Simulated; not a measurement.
# ZrH3Se3Cl: results and run times by method

ZrH3Se3Cl has 8 atoms, and is taken here as neutral and with spin multiplicity 1. A run at the r²SCAN-D4/def2-SVP level (160 basis functions) needed 5.7 s, on 2 threads of an Arm Neoverse V1. Every run below took under ten seconds.

Neighbour distances: Zr–Se 2.41 to 2.56 Å, Zr–Cl 2.68 Å, Se–H 1.42 to 1.44 Å, Cl–H 1.27 Å. Single points, run with an electronic-structure code. Each run used 2 threads of an Arm Neoverse V1.

| Method | Basis | Energy (hartree) | HOMO–LUMO gap (eV) | Wall time | Notes |
| --- | --- | --- | --- | --- | --- |
| r²SCAN-D4 | def2-SVP (160 functions) | −7712.79458 | 2.20 | 5.7 s | no search from other starts; core potential |
| HF | STO-3G (93 functions) | −11080.38613 | – | 2.5 s |  |

No ratio is drawn from the two times, since the runs differ in settings.

The r²SCAN-D4/def2-SVP run was launched with `dft run input.yaml --threads 2 --pin off --max-ram 6090MiB --events-out events.jsonl --progress --plain --runs-dir runs`.

Times are wall-clock times, each measured once on a host shared with other jobs, which makes it rough. The program was a development build of December 2026, and later builds may differ in speed. Unless noted, its times include a search for a lower state from other starts. Results belong to these settings; their convergence is not shown here.
